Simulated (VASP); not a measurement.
# Cd: results and run times by method

The system is a crystal of composition Cd. A run at the r²SCAN level (8 atoms, 4×4×4 k mesh) took 3.6 min in VASP, with 1 MPI rank on an Intel Xeon Platinum 8488C (Sapphire Rapids).

Cell: 8 atoms, space group Pm-3n, edges of 5.595 Å, angles of 90°, 21.90 Å³ per atom. Single points, run with VASP 6.6.1. Settings: a 4×4×4 k mesh; no spin polarisation.

| Method | Basis | Gap (eV) | Pressure (GPa) | Wall time | Hardware | Notes |
| --- | --- | --- | --- | --- | --- | --- |
| PBE | PAW (Cd), 520 eV | none | 3.3 | 76 s | 1 MPI rank, Intel Xeon Platinum 8259CL (Cascade Lake) |  |
| PBEsol | PAW (Cd), 500 eV | none | −1.0 | 2.8 min | 1 MPI rank, Intel Xeon Platinum 8259CL (Cascade Lake) | also fields on a grid |
| r²SCAN | PAW (Cd), 520 eV | none | 0.9 | 3.6 min | 1 MPI rank, Intel Xeon Platinum 8488C (Sapphire Rapids) |  |

No ratio to PBE is drawn for r²SCAN, since the runs differ in hardware. The time of r²SCAN includes a first step with PBE, which took 55 s.

Each step of the r²SCAN run was launched with `mpirun -np 1 vasp_std > vasp.out`.

Each time is the wall time of a single run on a shared host, where other jobs can slow it. The results hold for the settings shown, and need not be converged.
